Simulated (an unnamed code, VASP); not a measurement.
# What HSE06 cost for Sn23GeO48

The system is a periodic cell of composition Sn23GeO48. A run at the HSE06 level (72 atoms, 1×1×1 k mesh) needed 16 s in the unnamed code, on one NVIDIA GB200 GPU and 8 threads of an Arm Neoverse V2.

Cell: 72 atoms, space group Cmmm, edges of 9.511, 9.510 and 9.598 Å, angles of 90°, 12.06 Å³ per atom. Single point with forces, populations and analysis of states, computed with the unnamed code. Settings: plane waves to 420 eV with PAW; a 1×1×1 k mesh; no spin polarisation. HSE06 took 16 s on one NVIDIA GB200 GPU and 8 threads of an Arm Neoverse V2. Result: gap 2.76 eV, largest force 0.085 eV/Å.

The cell is the same as above. Single point with forces, stress and fields on a grid, run with VASP 6.6.1. Settings: plane waves to 600 eV with PAW (Ge_d, O, Sn_d); a 1×1×1 shifted k mesh; no spin polarisation; symmetry off. PBEsol result: gap 2.19 eV, pressure 0.4 GPa, largest force 0.041 eV/Å.

The HSE06 run was launched with `dft run in.yaml --threads 8 --pin off --max-ram 118750MiB --runs-dir r --events-out ev --progress --plain --backend cuda --devices 0, --max-vram 170GiB`.

Each time is the wall time of a single run on a shared host, where other jobs can slow it. Other jobs may have used the GPU too. The times of the unnamed code are those of a development build of December 2026. Gaps are read on the k mesh, which can miss the band edges. The results hold for the settings shown, and need not be converged.
